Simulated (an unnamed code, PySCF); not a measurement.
How long does CCSD(T) take for C5H8O?

C5H8O (SMILES C=CCC1CO1) has 14 atoms, and is taken here as neutral and with spin multiplicity 1. A run at the CCSD(T)/def2-TZVPP level (298 basis functions) took 14 min in the unnamed code, on 4 threads of an Arm Neoverse V2.

Neighbour distances: C–O 1.42 Å, C–C 1.33 to 1.50 Å, C–H 1.08 to 1.10 Å. Single points, computed with the unnamed code. Each run used 4 threads of an Arm Neoverse V2.

Method     Basis                       Energy (hartree)  Correlation energy (hartree)  HOMO–LUMO gap (eV)  Dipole (D)  Wall time  Notes
PBE-D4     def2-TZVPP (298 functions)  −270.27021        –                             5.49                1.87        2.8 s      also forces
r²SCAN-D4  def2-TZVPP (298 functions)  −270.44942        –                             6.08                1.95        4.9 s      also forces
B3LYP-D4   def2-TZVPP (298 functions)  −270.62818        –                             7.36                2.01        4.8 s      also forces
PBE0-D4    def2-TZVPP (298 functions)  −270.29382        –                             7.83                –           2.9 s
ωB97X-V    def2-TZVPP (298 functions)  −270.52640        –                             12.45               –           8.0 s
B2PLYP     def2-TZVPP (298 functions)  −270.37284        –                             –                   –           7.0 s      6 frozen orbitals
MP2        def2-QZVPP (582 functions)  −270.03708        −1.13196                      –                   –           34 s       6 frozen orbitals
CCSD(T)    def2-TZVPP (298 functions)  −270.04364        −1.15080                      –                   –           14 min     6 frozen orbitals

With matching settings and hardware, r²SCAN-D4/def2-TZVPP took about 1.8 times as long as PBE-D4/def2-TZVPP, and B3LYP-D4/def2-TZVPP about 1.7 times. No ratio to PBE-D4/def2-TZVPP is drawn for the other higher levels, since the runs differ in settings.

Neighbour distances: C–O 1.42 Å, C–C 1.33 to 1.50 Å, C–H 1.08 to 1.10 Å. Single points, run with PySCF 2.14.0. Each one ran with 1 thread of an Intel Xeon at 2.7 GHz.

Method  Basis                      Energy (hartree)  HOMO–LUMO gap (eV)  Dipole (D)  Notes
SVWN5   def2-SVP (124 functions)   −267.93875        5.24                1.47        also forces
r²SCAN  def2-SVPD (187 functions)  −270.15164        6.00                1.61        also forces
HF      def2-SVP (124 functions)   −268.58570        14.63               2.10        also forces
PBE0    def2-SVP (124 functions)   −269.98376        8.01                1.65        also forces
B2PLYP  cc-pVDZ (124 functions)    −270.21696        –                   –           6 frozen orbitals

The CCSD(T)/def2-TZVPP run was launched with:
    dft run in.yaml --threads 4 --pin off --events-out ev --progress --plain --max-ram 10444MiB

Times are wall-clock times, each measured once on a shared host, where other jobs can slow it. The times of the unnamed code are those of a development build of December 2026. Unless noted, its times include a search for a lower state from other starts. Results belong to these settings; their convergence is not shown here.
